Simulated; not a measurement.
# What HF and r²SCAN cost for CH8AlBSi

CH8AlBSi (SMILES BC[SiH+][AlH3-]) has 12 atoms, and is taken here as neutral and with spin multiplicity 1. A run at the r²SCAN-D4/def2-SVP level (104 basis functions) needed 2.4 s, on 2 threads of an Arm Neoverse V1. Every run below took under ten seconds.

Neighbour distances include: Al–Si 2.48 Å, Si–C 1.92 Å, B–C 1.56 Å, Si–H 1.50 Å. Single points, run with an electronic-structure code. Each one ran with 2 threads of an Arm Neoverse V1.
- r²SCAN-D4 (def2-SVP, 104 functions; no search from other starts): 2.4 s; energy −599.27127 hartree
- HF (STO-3G, 36 functions): 0.16 s; energy −590.95310 hartree

No cost ratio is given, since the runs differ in settings.

The r²SCAN-D4/def2-SVP run was launched with `dft run input.yaml --threads 2 --pin off --max-ram 4350MiB --events-out events.jsonl --progress --plain --runs-dir runs`.

Times are wall-clock times, each measured once on a host shared with other jobs, which makes it rough. The times of the program are those of a development build of December 2026. Unless noted, its times include a search for a lower state from other starts. The results hold for the settings shown, and need not be converged.
